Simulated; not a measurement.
# How long does CCSD(T) take for Li4S?

Li4S has 5 atoms, and is taken here as neutral and with spin multiplicity 1. A run at the CCSD(T)/def2-TZVPD level (114 basis functions) needed 3.4 s, on 4 threads of an Arm Neoverse V2, building on an earlier run. Every run below took under ten seconds.

Neighbour distances: Li–S 2.09 to 2.21 Å, Li–Li 2.61 to 3.04 Å. Single points, run with an electronic-structure code. Settings: started from an earlier run. Each one ran with 4 threads of an Arm Neoverse V2.

| Method | Basis | Energy (hartree) | Correlation energy (hartree) | HOMO–LUMO gap (eV) | Wall time | Notes |
| --- | --- | --- | --- | --- | --- | --- |
| LDA | def2-TZVP (93 functions) | −426.46265 | – | 1.23 | 0.35 s | no search from other starts |
| revPBE-D4 | def2-TZVP (93 functions) | −428.30624 | – | 1.11 | 0.65 s | no search from other starts |
| r²SCAN-D4 | def2-TZVP (93 functions) | −428.32845 | – | 1.74 | 1.2 s | no search from other starts |
| BHLYP-D4 | def2-TZVP (93 functions) | −428.37587 | – | 2.94 | 0.60 s | no search from other starts |
| PBE0-D4 | def2-TZVP (93 functions) | −428.16538 | – | 2.23 | 0.85 s |  |
| r²SCAN0-D4 | def2-TZVP (93 functions) | −428.32343 | – | 2.60 | 1.3 s | no search from other starts |
| PBE-QIDH | def2-TZVP (93 functions) | −428.08730 | – | – | 0.85 s | 5 frozen orbitals; no search from other starts |
| MP2 | def2-TZVP (93 functions) | −427.77506 | −0.33482 | – | 0.30 s | 5 frozen orbitals; no search from other starts |
| RPA@PBE | def2-TZVP (93 functions) | −428.05338 | −0.63437 | – | 1.1 s | 5 frozen orbitals; no search from other starts |
| CCSD(T) | def2-TZVPD (114 functions) | −427.83434 | −0.39343 | – | 3.4 s | 5 frozen orbitals; no search from other starts |

No ratio to LDA/def2-TZVP is drawn for the higher levels, because of different settings or a start from an earlier run.

The CCSD(T)/def2-TZVPD run was launched with `dft run in.yaml --threads 4 --pin off --events-out ev --progress --plain --max-ram 3916MiB`.

Times are wall-clock times, each measured once on a host shared with other jobs, which makes it rough. The times of the program are those of a development build of December 2026. Unless noted, its times include a search for a lower state from other starts. The results hold for the settings shown, and need not be converged.
